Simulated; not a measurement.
# What HF and r²SCAN cost for C4H10Sn

C4H10Sn has 15 atoms, and is taken here as neutral and with spin multiplicity 1. A run at the r²SCAN-D4/def2-SVP level (132 basis functions) took 2.5 s, on 2 threads of an Arm Neoverse V2.

Neighbour distances: C–C 1.34 to 1.50 Å, Sn–H 1.79 Å, C–H 1.07 to 1.09 Å. No bond of normal length joins C4H8 and SnH2, which come within 2.78 Å. Single points, run with an electronic-structure code. Hardware for each run: 2 threads of an Arm Neoverse V2.
- r²SCAN-D4 (def2-SVP, 132 functions; no search from other starts; core potential): 2.5 s; energy −372.55077 hartree
- HF (STO-3G, 57 functions): 0.54 s; energy −6118.63023 hartree

No ratio is drawn from the two times, since the runs differ in settings.

The r²SCAN-D4/def2-SVP run was launched with `dft run input.yaml --threads 2 --pin off --max-ram 4350MiB --events-out events.jsonl --progress --plain --runs-dir runs`.

Times are wall-clock times, each measured once on a host shared with other jobs, which makes it rough. The times of the program are those of a development build of December 2026. Unless noted, its times include a search for a lower state from other starts. Results belong to these settings; their convergence is not shown here.
